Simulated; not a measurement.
How long does CCSD(T) take for CH4ClGeNSi?

CH4ClGeNSi (SMILES N#[C][GeH2][SiH2]Cl) has 9 atoms, and is taken here as neutral and with spin multiplicity 1. A run at the CCSD(T)/def2-SVP level (116 basis functions) finished in 13 s, on 2 threads of an Intel Xeon 6975P-C (Granite Rapids). Every run below took under a minute.

Neighbour distances include: Ge–Si 2.38 Å, Ge–C 1.93 Å, Si–Cl 2.08 Å, C–N 1.17 Å. Single points, run with an electronic-structure code. Hardware for each run: 2 threads of an Intel Xeon 6975P-C (Granite Rapids).

Method   Basis                       Energy (hartree)  Correlation energy (hartree)  Wall time  Notes
MP2      def2-TZVPP (250 functions)  −2919.45598       −0.90139                      9.3 s      21 frozen orbitals
CCSD(T)  def2-SVP (116 functions)    −2918.71510       −0.79932                      13 s       21 frozen orbitals

No ratio is drawn from the two times, since the runs differ in settings.

Another geometry was used too. Neighbour distances include: Ge–Si 2.35 Å, Ge–C 1.91 Å, Si–Cl 2.01 Å, C–N 1.15 Å. Single point, run with an electronic-structure code. Settings: def2-SVP (116 functions); no search from other starts. r²SCAN-D4 took 1.8 s on 2 threads of an Intel Xeon 6975P-C (Granite Rapids). Result: energy −2921.30036 hartree, HOMO–LUMO gap 6.38 eV.

The CCSD(T)/def2-SVP run was launched with:
    dft run input.yaml --threads 2 --pin off --max-ram 5220MiB --events-out events.jsonl --progress --plain --runs-dir runs

Each time is the wall time of a single run on a host shared with other jobs, which makes it rough. The times of the program are those of a development build of December 2026. Unless noted, its times include a search for a lower state from other starts. Results belong to these settings; their convergence is not shown here.
